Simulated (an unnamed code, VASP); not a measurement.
How long does G₀W₀@PBE take for KF?

The system is a crystal of composition KF. A run at the G₀W₀@PBE level (4 atoms, 6×6×2 k mesh) took 10 min in the unnamed code, on 2 threads of an Arm Neoverse V1.

Cell: 4 atoms, space group P6_3/mmc, edges of 3.660, 3.660 and 6.479 Å, angles of 90°, 90° and 120°, 18.79 Å³ per atom. Single points, computed with the unnamed code. Settings: no spin polarisation.

Method      Basis                                k mesh   Gap (eV)  Pressure (GPa)  Correlation energy (eV/atom)  Wall time  Hardware                                                 Notes
PBE         PAW, 420 eV                          12×12×4  6.20      2.0             –                             4.6 s      2 threads, Arm Neoverse N1                               also forces, stress and bands on a path
r²SCAN      PAW, 500 eV                          6×6×4    6.87      0.0             –                             4.2 s      2 threads, Arm Neoverse N1                               also forces and stress
HSE06       PAW, 420 eV                          6×6×2    8.21      1.1             –                             21 s       4 threads, Arm Neoverse V1                               also forces, stress, bands on a path and fields on a grid
HSE06       PAW, 420 eV                          6×6×4    8.21      1.1             –                             4.0 min    2 threads, Intel Xeon at 2.5 GHz (Skylake/Cascade Lake)  also forces, stress and bands on a path
PBE0        PAW, 420 eV                          6×6×4    8.98      1.0             –                             3.4 min    2 threads, Intel Xeon at 2.5 GHz (Skylake/Cascade Lake)  also forces, stress and bands on a path
RPA@PBE     norm-conserving potentials, 1320 eV  6×6×2    –         –               −12.840                       13 min     1 × NVIDIA H100 + 2 threads, AMD EPYC 7R13 (Zen 3)       response to 236 eV, extrapolated; also fields on a grid
G₀W₀@HSE06  PAW, 420 eV                          6×6×2    10.51     –               –                             5.6 min    2 threads, Arm Neoverse V1                               282 empty bands; screening to 140 eV; contour deformation
G₀W₀@LDA    PAW, 420 eV                          6×6×2    9.62      –               –                             2.7 min    2 threads, Arm Neoverse V1                               282 empty bands; screening to 140 eV; contour deformation
G₀W₀@PBE    PAW, 420 eV                          6×6×2    9.73      –               –                             10 min     2 threads, Arm Neoverse V1                               519 empty bands; screening to 210 eV; contour deformation

No ratio to PBE is drawn for the higher levels, since the runs differ in hardware or settings. The 10.51 eV of G₀W₀@HSE06 is a quasiparticle gap; its starting point has 8.21 eV.

Starting cell: 4 atoms, space group P6_3/mmc, edges of 4.547, 4.547 and 5.374 Å, angles of 90°, 90° and 120°, 24.05 Å³ per atom. Relaxations of cell and atoms, computed with VASP 6.6.1. Settings: plane waves to 600 eV with PAW (F, K_sv); a 6×6×4 k mesh; no spin polarisation. Each run used 1 MPI rank on an Intel Xeon Platinum 8259CL (Cascade Lake).

Method  Relaxed volume (Å³/atom)  Gap (eV)
LDA     21.05                     5.38
r²SCAN  22.94                     5.96

The cell relaxes to 22.94 Å³ per atom with r²SCAN, against 21.05 with LDA.

Starting cell: 4 atoms, space group P6_3/mmc, edges of 3.660, 3.660 and 6.479 Å, angles of 90°, 90° and 120°, 18.79 Å³ per atom. Relaxation of cell and atoms, run with the unnamed code. Further output: fields on a grid. Settings: plane waves to 420 eV with PAW; a 6×6×4 k mesh; no spin polarisation. HSE06 took 8.0 min on 2 threads of an Intel Xeon at 2.5 GHz (Skylake/Cascade Lake). Result: relaxed volume 19.39 Å³/atom, gap 8.04 eV.

Another cell: 4 atoms, space group P6_3/mmc, edges of 4.485, 4.485 and 5.271 Å, angles of 90°, 90° and 120°, 22.96 Å³ per atom. Single points, computed with the unnamed code. Settings: plane waves to 420 eV with PAW; a 6×6×4 k mesh; no spin polarisation.

Method    Gap (eV)  Pressure (GPa)  Wall time  Hardware                                            Notes
PBE       5.38      1.2             0.94 s     4 threads, Arm Neoverse V1                          also forces, stress and fields on a grid
HF        15.88     1.8             3.1 min    2 threads, Arm Neoverse N1                          also forces, stress and bands on a path
G₀W₀@PBE  8.85      –               45 s       1 × NVIDIA H100 + 2 threads, AMD EPYC 7R13 (Zen 3)  503 empty bands; screening to 180 eV; contour deformation

No ratio to PBE is drawn for G₀W₀@PBE, since the runs differ in hardware and settings. The 8.85 eV of G₀W₀@PBE is a quasiparticle gap; its starting point has 5.38 eV.

The G₀W₀@PBE (CPU) run was launched with:
    dft run input.yaml --threads 2 --pin off --max-ram 3686MiB --backend cpu --events-out ev --progress --plain --runs-dir out

Each time is the wall time of a single run on a host shared with other jobs, which makes it rough. Other jobs may have used the GPU too. The times of the unnamed code are those of a development build of December 2026. Gaps are read on the k mesh, which can miss the band edges. The results hold for the settings shown, and need not be converged.
